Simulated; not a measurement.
# BGeSiH6F at 3 levels of theory: results, times and hardware

BGeSiH6F (SMILES B[SiH](F)[GeH3]) has 10 atoms, and is taken here as neutral and with spin multiplicity 1. A run at the CCSD(T)/def2-SVP level (108 basis functions) took 11 s, on 2 threads of an Arm Neoverse V2. Every run below took under a minute.

Neighbour distances include: Ge–Si 2.40 Å, Si–F 1.64 Å, B–Si 1.98 Å, Ge–H 1.54 Å. Single points, computed with an electronic-structure code. Each run used 2 threads of an Arm Neoverse V2.

| Method | Basis | Energy (hartree) | Correlation energy (hartree) | Wall time | Notes |
| --- | --- | --- | --- | --- | --- |
| MP2 | def2-TZVPP (236 functions) | −2492.73813 | −0.73374 | 6.0 s | 16 frozen orbitals |
| CCSD(T) | def2-SVP (108 functions) | −2492.13359 | −0.65846 | 11 s | 16 frozen orbitals |

No cost ratio is given, since the runs differ in settings.

Another geometry was used too. Neighbour distances include: Ge–Si 2.36 Å, Si–F 1.63 Å, B–Si 1.94 Å, Ge–H 1.50 Å. Single point, run with an electronic-structure code. Settings: def2-SVP (108 functions); no search from other starts. r²SCAN-D4 took 2.2 s on 2 threads of an Arm Neoverse V2. Result: energy −2494.24851 hartree, HOMO–LUMO gap 3.69 eV.

The CCSD(T)/def2-SVP run was launched with `dft run input.yaml --threads 2 --pin off --max-ram 5220MiB --events-out events.jsonl --progress --plain --runs-dir runs`.

Times are wall-clock times, each measured once on a host shared with other jobs, which makes it rough. The program was a development build of December 2026, and later builds may differ in speed. Unless noted, its times include a search for a lower state from other starts. Results belong to these settings; their convergence is not shown here.
